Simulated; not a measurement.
# How long does r²SCANh take for C2H2FNO2?

C2H2FNO2 has 8 atoms, and is taken here with a charge of +1 and with spin multiplicity 2. A run at the r²SCANh/pcseg-2 level (208 basis functions) finished in 28 s, on 4 threads of an Arm Neoverse V1. Every run below took under a minute.

Neighbour distances include: C–F 1.31 Å, C–O 1.35 to 1.37 Å, C–N 1.25 to 1.54 Å, C–C 1.41 Å. Single points with forces, computed with an electronic-structure code. Hardware for each run: 4 threads of an Arm Neoverse V1.

| Method | Basis | Energy (hartree) | Wall time | Notes |
| --- | --- | --- | --- | --- |
| r²SCANh | pcseg-2 (208 functions) | −381.95292 | 28 s | restricted open-shell |
| ωB97X-V | def2-SVPD (145 functions) | −381.61275 | 11 s | unrestricted |

No cost ratio is given, since the runs differ in settings.

The r²SCANh/pcseg-2 run was launched with `dft run in.yaml --threads 4 --pin off --events-out ev --progress --plain --max-ram 10444MiB`.

Each time is the wall time of a single run on a host shared with other jobs, which makes it rough. The program was a development build of December 2026, and later builds may differ in speed. Unless noted, its times include a search for a lower state from other starts. The results hold for the settings shown, and need not be converged.
